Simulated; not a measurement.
# The cost of calculations on TiH4O4

TiH4O4 has 9 atoms, and is taken here with a charge of +1 and with spin multiplicity 2. A run at the PBE0-D4/def2-TZVP level (193 basis functions) finished in 13 s, on 2 threads of an Arm Neoverse V1, building on an earlier run. Every run below took under a minute.

Neighbour distances: Ti–O 1.76 to 2.19 Å, O–O 1.47 Å, Ti–H 1.72 Å, O–H 0.97 to 0.99 Å. Single points, computed with an electronic-structure code. Settings: def2-TZVP (193 functions); unrestricted; no search from other starts; started from an earlier run. Each one ran with 2 threads of an Arm Neoverse V1.

| Method | Energy (hartree) | Wall time |
| --- | --- | --- |
| BLYP-D4 | −1152.62710 | 8.5 s |
| PBE-D4 | −1152.09531 | 9.0 s |
| B97M-V | −1152.28508 | 30 s |
| r²SCAN-D4 | −1152.43512 | 16 s |
| HF | −1149.97380 | 15 s |
| CAM-B3LYP-D4 | −1152.51441 | 19 s |
| LC-ωPBE | −1152.21008 | 10 s |
| PBE0-D4 | −1152.06045 | 13 s |

No ratio to PBE-D4 is drawn for the higher levels, because of a start from an earlier run.

The PBE0-D4 run was launched with `dft run in.yaml --threads 2 --pin off --events-out ev --progress --plain --max-ram 4352MiB`.

Times are wall-clock times, each measured once on a shared host, where other jobs can slow it. The program was a development build of December 2026, and later builds may differ in speed. The results hold for the settings shown, and need not be converged.
